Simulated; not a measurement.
# What r²SCAN and CCSD(T) cost for InHSO

InHSO (SMILES [OH][In+][S-]) has 4 atoms, and is taken here as neutral and with spin multiplicity 1. A run at the CCSD(T)/def2-TZVPP level (137 basis functions) finished in 61 s, on 1 thread of an Intel Xeon at 2.5 GHz (Skylake/Cascade Lake). Every run below took under five minutes.

Neighbour distances: In–S 2.22 Å, In–O 1.98 Å, O–H 0.97 Å. Single points, run with an electronic-structure code. Settings: core potential. Each run used 1 thread of an Intel Xeon at 2.5 GHz (Skylake/Cascade Lake).

| Method | Basis | Energy (hartree) | Correlation energy (hartree) | HOMO–LUMO gap (eV) | Dipole (D) | Wall time | Notes |
| --- | --- | --- | --- | --- | --- | --- | --- |
| PBE0 | def2-TZVPD (151 functions) | −664.01511 | – | 4.29 | 3.58 | 9.6 s | also forces |
| CCSD(T) | def2-TZVPP (137 functions) | −662.98654 | −0.72538 | – | – | 61 s | 10 frozen orbitals |

No cost ratio is given, since the runs differ in settings.

Another geometry was used too. Neighbour distances: In–S 2.30 Å, In–O 1.95 Å, O–H 0.96 Å. Single point, computed with an electronic-structure code. Settings: def2-SVP (63 functions); no search from other starts; core potential. r²SCAN-D4 took 2.2 s on 1 thread of an Intel Xeon at 2.5 GHz (Skylake/Cascade Lake). Result: energy −663.98862 hartree.

The CCSD(T)/def2-TZVPP run was launched with `dft run input.yaml --threads 1 --pin off --max-ram 2610MiB --events-out events.jsonl --progress --plain --runs-dir runs`.

Times are wall-clock times, each measured once on a host shared with other jobs, which makes it rough. The program was a development build of December 2026, and later builds may differ in speed. Unless noted, its times include a search for a lower state from other starts. The results hold for the settings shown, and need not be converged.
